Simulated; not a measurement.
C6H8N2 at 3 levels of theory: results, times and hardware

C6H8N2 (SMILES C=Cc1[nH]ccc1N) has 16 atoms, and is taken here as neutral and with spin multiplicity 1. A run at the CCSD(T)/def2-SVP level (152 basis functions) took 3.8 min, on 2 threads of an AMD EPYC (Zen 3). Every run below took under five minutes.

Neighbour distances: C–N 1.36 to 1.40 Å, C–C 1.35 to 1.44 Å, N–H 1.01 to 1.02 Å, C–H 1.09 to 1.10 Å. Single points, run with an electronic-structure code. Each run used 2 threads of an AMD EPYC (Zen 3).

Method   Basis                       Energy (hartree)  Correlation energy (hartree)  Wall time  Notes
MP2      def2-TZVPP (360 functions)  −342.22772        −1.37593                      61 s       8 frozen orbitals
CCSD(T)  def2-SVP (152 functions)    −341.69809        −1.22434                      3.8 min    8 frozen orbitals

No ratio is drawn from the two times, since the runs differ in settings.

Another geometry was used too. Neighbour distances: C–N 1.35 to 1.39 Å, C–C 1.33 to 1.43 Å, N–H 1.00 to 1.01 Å, C–H 1.07 to 1.08 Å. Single point, computed with an electronic-structure code. Settings: def2-SVP (152 functions); no search from other starts. r²SCAN-D4 took 14 s on 2 threads of an AMD EPYC (Zen 3). Result: energy −342.48232 hartree, HOMO–LUMO gap 3.39 eV.

The CCSD(T)/def2-SVP run was launched with:
    dft run input.yaml --threads 2 --pin off --max-ram 5220MiB --events-out events.jsonl --progress --plain --runs-dir runs

Times are wall-clock times, each measured once on a shared host, where other jobs can slow it. The program was a development build of December 2026, and later builds may differ in speed. Unless noted, its times include a search for a lower state from other starts. Results belong to these settings; their convergence is not shown here.
